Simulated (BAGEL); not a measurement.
# What HF and B3LYP cost for CH4O3Si

CH4O3Si (SMILES O=CO[SiH2]O) has 9 atoms, and is taken here as neutral and with spin multiplicity 1. A run at the B3LYP/cc-pVDZ level (94 basis functions) needed 11 s in BAGEL, on 1 thread of an Intel Xeon Platinum 8581C (Emerald Rapids). Every run below took under a minute.

Neighbour distances include: Si–O 1.61 to 1.68 Å, C–O 1.19 to 1.31 Å, Si–H 1.45 to 1.46 Å, O–H 0.95 Å. Single points, computed with BAGEL 1.2.2. Settings: cc-pVDZ (94 functions); density fitting with qzvpp-jkfit. Hardware for each run: 1 thread of an Intel Xeon Platinum 8581C (Emerald Rapids).

| Method | Energy (hartree) | HOMO–LUMO gap (eV) | Dipole (D) | Wall time |
| --- | --- | --- | --- | --- |
| HF | −553.81961 | 17.04 | 2.68 | 1.9 s |
| B3LYP | −555.77511 | 7.80 | 2.49 | 11 s |
| PBE0 | −555.35061 | 8.37 | 2.51 | 11 s |

No ratio to HF is drawn for B3LYP or PBE0, because of a very short run.

The B3LYP run was launched with `BAGEL_NUM_THREADS=1 BAGEL calc.json > calc.out`.

Each time is the wall time of a single run on a host shared with other jobs, which makes it rough. The results hold for the settings shown, and need not be converged.
